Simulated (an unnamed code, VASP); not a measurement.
Timings for LiRh2Ga: r²SCAN

The system is a crystal of composition LiRh2Ga. A relaxation of cell and atoms at the r²SCAN level (4 atoms, 14×14×14 k mesh) finished in 44 s in the unnamed code, on 1 thread of an Intel Xeon Platinum 8559C (Emerald Rapids).

Starting cell: 4 atoms, space group Fm-3m, edges of 4.206 Å, angles of 60°, 13.16 Å³ per atom. Relaxation of cell and atoms, run with the unnamed code. Settings: plane waves to 500 eV with PAW; a 14×14×14 k mesh; no spin polarisation. r²SCAN took 44 s on 1 thread of an Intel Xeon Platinum 8559C (Emerald Rapids). Result: relaxed volume 12.78 Å³/atom, no gap.

The cell is the same as at the start above. Single point with fields on a grid, computed with VASP 6.6.1. Settings: plane waves to 750 eV with PAW (Ga_d, Li_sv, Rh_pv); a 6×6×6 k mesh; no spin polarisation; PBE. Result: no gap, pressure 0.2 GPa.

The r²SCAN run was launched with:
    dft run input.yaml --threads 1 --pin off --max-ram 2560MiB --backend cpu --events-out ev --progress --plain --runs-dir out

Times are wall-clock times, each measured once on a shared host, where other jobs can slow it. The unnamed code was a development build of December 2026, and later builds may differ in speed. Results belong to these settings; their convergence is not shown here.
